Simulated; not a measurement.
# Timings for NaLiH: PBE and PBE0

NaLiH has 3 atoms, and is taken here as neutral and with spin multiplicity 2. A run at the PBE0-D4/aug-cc-pVTZ level (119 basis functions) took 12 s, on 1 thread of an Arm Neoverse N1.

Neighbour distances: Na–H 1.73 Å. No bond of normal length joins NaH and Li, which come within 2.53 Å. Single point with forces, run with an electronic-structure code. Settings: aug-cc-pVTZ (119 functions); unrestricted. PBE0-D4 took 12 s on 1 thread of an Arm Neoverse N1. Result: energy −170.23299 hartree, dipole 6.74 D.

Another geometry was used too. Neighbour distances: Na–H 2.25 Å. No bond of normal length joins Li and NaH, which come within 2.25 Å. Single point with forces, run with an electronic-structure code. Settings: aug-cc-pVTZ (119 functions); unrestricted. PBE-D4 took 8.0 s on 1 thread of an Arm Neoverse V1. Result: energy −170.22893 hartree, dipole 1.33 D.

The PBE0-D4 run was launched with `dft run input.yaml --threads 1 --pin off --max-ram 2560MiB --backend cpu --events-out ev --progress --plain --runs-dir out`.

Each time is the wall time of a single run on a shared host, where other jobs can slow it. The times of the program are those of a development build of December 2026. Unless noted, its times include a search for a lower state from other starts. The results hold for the settings shown, and need not be converged.
